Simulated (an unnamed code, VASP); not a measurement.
# The cost of calculations on Li8H7F

The system is a periodic cell of composition Li8H7F. A run at the HSE06 level (64 atoms, 1×1×1 k mesh) finished in 28 s in the unnamed code, on 7 threads of an Arm Neoverse V2.

Cell: 64 atoms, space group Pm, edges of 7.977 Å, angles of 90°, 7.93 Å³ per atom. Single point with forces, populations and analysis of states, run with the unnamed code. Settings: plane waves to 420 eV with PAW; a 1×1×1 k mesh; no spin polarisation. HSE06 took 28 s on 7 threads of an Arm Neoverse V2. Result: gap 4.60 eV, largest force 0.089 eV/Å.

The cell is the same as above. Single point with forces, stress and fields on a grid, computed with VASP 6.6.1. Settings: plane waves to 520 eV with PAW (F, H, Li_sv); a 1×1×1 shifted k mesh; no spin polarisation; symmetry off; PBEsol. Result: gap 4.53 eV, largest force 0.015 eV/Å.

The HSE06 run was launched with `dft run in.yaml --threads 7 --pin off --max-ram 13300MiB --runs-dir r --events-out ev --progress --plain`.

Times are wall-clock times, each measured once on a shared host, where other jobs can slow it. The times of the unnamed code are those of a development build of December 2026. Gaps are read on the k mesh, which can miss the band edges. The 1×1×1 mesh is coarse, and a denser one would cost more. The results hold for the settings shown, and need not be converged.
